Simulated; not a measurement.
# C5H9O3 at 3 levels of theory: results, times and hardware

C5H9O3 (SMILES COC[C+]1OCCO1) has 17 atoms, and is taken here with a charge of +1 and with spin multiplicity 1. A run at the CCSD(T)/def2-SVP level (157 basis functions) needed 67 s, on 4 threads of an Arm Neoverse V1. Every run below took under five minutes.

Neighbour distances: C–O 1.28 to 1.47 Å, C–C 1.50 to 1.53 Å, C–H 1.10 to 1.11 Å. Single points, computed with an electronic-structure code. Hardware for each run: 4 threads of an Arm Neoverse V1.

| Method | Basis | Energy (hartree) | Correlation energy (hartree) | Wall time | Notes |
| --- | --- | --- | --- | --- | --- |
| MP2 | def2-TZVPP (374 functions) | −420.57141 | −1.50051 | 12 s | 8 frozen orbitals |
| CCSD(T) | def2-SVP (157 functions) | −419.88955 | −1.31173 | 67 s | 8 frozen orbitals |

No ratio is drawn from the two times, since the runs differ in settings.

Another geometry was used too. Neighbour distances: C–O 1.28 to 1.44 Å, C–C 1.50 to 1.54 Å, C–H 1.09 to 1.10 Å. Single point, run with an electronic-structure code. Settings: def2-SVP (157 functions); no search from other starts. r²SCAN-D4 took 2.4 s on 4 threads of an Arm Neoverse V1. Result: energy −420.77908 hartree.

The CCSD(T)/def2-SVP run was launched with `dft run input.yaml --threads 4 --pin off --max-ram 7830MiB --events-out events.jsonl --progress --plain --runs-dir runs`.

Each time is the wall time of a single run on a shared host, where other jobs can slow it. The program was a development build of December 2026, and later builds may differ in speed. Unless noted, its times include a search for a lower state from other starts. The results hold for the settings shown, and need not be converged.
